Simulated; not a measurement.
# What PBE and PBE-QIDH cost for CuCd5S4I4

CuCd5S4I4 has 14 atoms, and is taken here with a charge of +1 and with spin multiplicity 1. A run at the PBE-QIDH/def2-TZVP level (593 basis functions) finished in 13 s, on one NVIDIA H100 GPU and 2 threads of an AMD EPYC 7R13 (Zen 3), building on an earlier run. Every run below took under a minute.

Neighbour distances include: Cd–I 2.70 to 2.97 Å, Cd–Cd 3.15 to 3.54 Å, Cu–I 2.63 Å, Cu–Cd 2.83 to 3.31 Å. Single points, run with an electronic-structure code. Settings: def2-TZVP (593 functions); no search from other starts; density fitting; core potential. Hardware for each run: one NVIDIA H100 GPU and 2 threads of an AMD EPYC 7R13 (Zen 3).
- PBE-D4 (started from an earlier run): 10 s; energy −5262.40020 hartree
- PBE0-D4: 9.5 s; energy −5262.54159 hartree, HOMO–LUMO gap 0.76 eV
- PBE-QIDH (45 frozen orbitals; started from an earlier run): 13 s; energy −5260.66100 hartree

No ratio to PBE-D4 is drawn for PBE0-D4 or PBE-QIDH, because of different settings or a start from an earlier run.

The PBE-QIDH run was launched with `dft run in.yaml --threads 2 --pin off --events-out ev --progress --plain --max-ram 32768MiB --backend cuda --devices 0, --max-vram 18GiB`.

Times are wall-clock times, each measured once on a host shared with other jobs, which makes it rough. Other jobs may have used the GPU too. The program was a development build of December 2026, and later builds may differ in speed. The results hold for the settings shown, and need not be converged.
